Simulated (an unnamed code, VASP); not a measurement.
# Al15N15Se: results and run times by method

The system is a supercell of composition Al15N15Se with a charge of −2 per cell. A run at the HSE06 level (31 atoms, 1×1×1 shifted k mesh) finished in 12 s in the unnamed code, on 8 threads of an Intel Xeon Platinum 8259CL (Cascade Lake), building on an earlier run.

Cell: 31 atoms, edges of 6.260, 6.260 and 10.035 Å, angles of 90°, 90° and 120°, 10.98 Å³ per atom. Single points with forces, computed with the unnamed code. Settings: a 1×1×1 shifted k mesh; no spin polarisation. Hardware for each run: 8 threads of an Intel Xeon Platinum 8259CL (Cascade Lake).

| Method | Basis | Gap (eV) | Largest force (eV/Å) | Wall time | Notes |
| --- | --- | --- | --- | --- | --- |
| LDA | PAW (an earlier set), 420 eV | 3.66 | 0.192 | 1.9 s |  |
| PBE | PAW (an earlier set), 550 eV | 3.76 | 0.023 | 2.6 s |  |
| r²SCAN | PAW (an earlier set), 500 eV | 4.28 | 0.459 | 3.3 s |  |
| HSE06 | PAW (an earlier set), 420 eV | 4.99 | 0.283 | 12 s | started from an earlier run; also populations and analysis of states |

No ratio to PBE is drawn for r²SCAN or HSE06, since the runs differ in settings. The gap is 1.33 eV wider with HSE06 than with LDA.

The cell is the same as above. Single points with forces and stress, run with VASP 6.6.1. Settings: no spin polarisation.

| Method | Basis | k mesh | Largest force (eV/Å) | Hardware | Notes |
| --- | --- | --- | --- | --- | --- |
| PBE | PAW (Al, N, Se), 520 eV | 1×1×1 | 1.721 | 1 MPI rank, AMD EPYC 7R13 (Zen 3) |  |
| r²SCAN | PAW (Al, N, Se), 580 eV | 1×1×1 shifted | 0.459 | 1 MPI rank, Intel Xeon (Emerald Rapids) | symmetry off |
| HSE06 | PAW (Al, N, Se), 520 eV | 1×1×1 shifted | 0.269 | 1 MPI rank, Intel Xeon (Emerald Rapids) | PRECFOCK = Fast; symmetry off; also fields on a grid |

The HSE06 (unnamed code) run was launched with `dft run input.yaml --threads 8 --pin off --max-ram 18841MiB --backend cpu --events-out ev --progress --plain --runs-dir out`.

Each time is the wall time of a single run on a shared host, where other jobs can slow it. The times of the unnamed code are those of a development build of December 2026. Gaps lie between the cell's highest filled and lowest empty level on the k mesh. The 1×1×1 mesh is coarse, and a denser one would cost more. Results belong to these settings; their convergence is not shown here.
